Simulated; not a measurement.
# LaRu2Al2B: results and run times by method

The system is a crystal of composition LaRu2Al2B. A run at the r²SCAN level (6 atoms, 10×6×6 k mesh) finished in 92 s, on 1 thread of an Intel Xeon at 2.5 GHz (Skylake/Cascade Lake). Every run below took under five minutes.

Cell: 6 atoms, space group Pmmm, edges of 3.036, 5.612 and 5.923 Å, angles of 90°, 16.82 Å³ per atom. Single points with forces and stress, computed with an electronic-structure code. Settings: a 10×6×6 k mesh; no spin polarisation. Each run used 1 thread of an Intel Xeon at 2.5 GHz (Skylake/Cascade Lake).

| Method | Basis | Gap (eV) | Pressure (GPa) | Largest force (eV/Å) | Wall time | Notes |
| --- | --- | --- | --- | --- | --- | --- |
| PBE | PAW, 420 eV | none | 0.0 | 0.005 | 4.8 min | also bands on a path, DOS, Bader charges, populations and fields on a grid |
| r²SCAN | PAW, 500 eV | none | −1.7 | 0.254 | 92 s |  |

No ratio is drawn from the two times, since the runs differ in settings.

The r²SCAN run was launched with `dft run input.yaml --threads 1 --pin off --max-ram 2560MiB --backend cpu --events-out ev --progress --plain --runs-dir out`.

Times are wall-clock times, each measured once on a shared host, where other jobs can slow it. The program was a development build of December 2026, and later builds may differ in speed. Results belong to these settings; their convergence is not shown here.
